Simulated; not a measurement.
# The cost of calculations on C2H2F3

C2H2F3 has 7 atoms, and is taken here with a charge of +1 and with spin multiplicity 1. A run at the r²SCAN-D4/def2-SVP level (80 basis functions) finished in 3.6 s, on 1 thread of an Arm Neoverse N1. Every run below took under ten seconds.

Neighbour distances: C–F 1.23 to 1.28 Å, F–H 0.96 Å, C–H 1.10 Å. No bond of normal length joins CHF, CF and HF, which come within 1.67 Å. Single points, computed with an electronic-structure code. Hardware for each run: 1 thread of an Arm Neoverse N1.
- r²SCAN-D4 (def2-SVP, 80 functions; no search from other starts): 3.6 s; energy −375.83859 hartree, HOMO–LUMO gap 1.80 eV
- HF (STO-3G, 27 functions): 0.28 s; energy −369.57311 hartree

No ratio is drawn from the two times, since the runs differ in settings.

The r²SCAN-D4/def2-SVP run was launched with `dft run input.yaml --threads 1 --pin off --max-ram 2610MiB --events-out events.jsonl --progress --plain --runs-dir runs`.

Each time is the wall time of a single run on a host shared with other jobs, which makes it rough. The program was a development build of December 2026, and later builds may differ in speed. Unless noted, its times include a search for a lower state from other starts. Results belong to these settings; their convergence is not shown here.
